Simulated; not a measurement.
How long does HSE06 take for Ga46CN48?

The system is a supercell of composition Ga46CN48. A run at the HSE06 level (95 atoms, 1×1×1 shifted k mesh) needed 2.2 min, on one NVIDIA H100 GPU and 4 threads of an AMD EPYC 7R13 (Zen 3). Every run below took under five minutes.

Cell: 95 atoms, edges of 9.548, 11.025 and 10.371 Å, angles of 90°, 11.49 Å³ per atom. Single point with forces, populations, fields on a grid and analysis of states, run with an electronic-structure code. Settings: plane waves to 420 eV with PAW; a 1×1×1 shifted k mesh; no spin polarisation; symmetry off. HSE06 took 2.2 min on one NVIDIA H100 GPU and 4 threads of an AMD EPYC 7R13 (Zen 3). Result: gap 0.41 eV, largest force 0.195 eV/Å.

At one k point in this cell, the results of HSE06 may be off.

Starting cell: 95 atoms, edges of 9.548, 11.025 and 10.371 Å, angles of 90°, 11.49 Å³ per atom. Its atoms' positions may differ from those above. Relaxation of the atoms, computed with an electronic-structure code. Further output: populations and fields on a grid. Settings: plane waves to 420 eV with PAW; a 1×1×1 shifted k mesh; no spin polarisation; symmetry off. PBEsol took 51 s on one NVIDIA H100 GPU and 4 threads of an AMD EPYC 7R13 (Zen 3). Result: gap 0.11 eV.

The HSE06 run was launched with:
    dft run in.yaml --threads 4 --pin off --max-ram 42750MiB --runs-dir r --events-out ev --progress --plain --backend cuda --devices 0, --max-vram 37GiB

Times are wall-clock times, each measured once on a shared host, where other jobs can slow it. Other jobs may have used the GPU too. The times of the program are those of a development build of December 2026. Gaps lie between the cell's highest filled and lowest empty level on the k mesh. Results belong to these settings; their convergence is not shown here.
